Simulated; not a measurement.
# What PBE and r²SCAN cost for Ba3MoIn2O9

The system is a crystal of composition Ba3MoIn2O9. A run at the r²SCAN level (15 atoms, 4×4×3 k mesh) needed 42 s, on 1 thread of an Arm Neoverse V1. Every run below took under a minute.

Cell: 15 atoms, space group P-3m1, edges of 5.958, 5.958 and 7.320 Å, angles of 90°, 90° and 120°, 15.00 Å³ per atom. Single points with forces, stress, populations and field gradients, computed with an electronic-structure code. Settings: a 4×4×3 k mesh; no spin polarisation. Hardware for each run: 1 thread of an Arm Neoverse V1.
- PBE (plane waves to 420 eV with PAW; also fields on a grid): 21 s; gap 1.66 eV, pressure −2.0 GPa, largest force 0.483 eV/Å
- r²SCAN (plane waves to 500 eV with PAW): 42 s; gap 1.86 eV, pressure −5.8 GPa, largest force 0.606 eV/Å

No cost ratio is given, since the runs differ in settings.

The r²SCAN run was launched with `dft run input.yaml --threads 1 --pin off --max-ram 2560MiB --backend cpu --events-out ev --progress --plain --runs-dir out`.

Each time is the wall time of a single run on a shared host, where other jobs can slow it. The program was a development build of December 2026, and later builds may differ in speed. Gaps are read on the k mesh, which can miss the band edges. The results hold for the settings shown, and need not be converged.
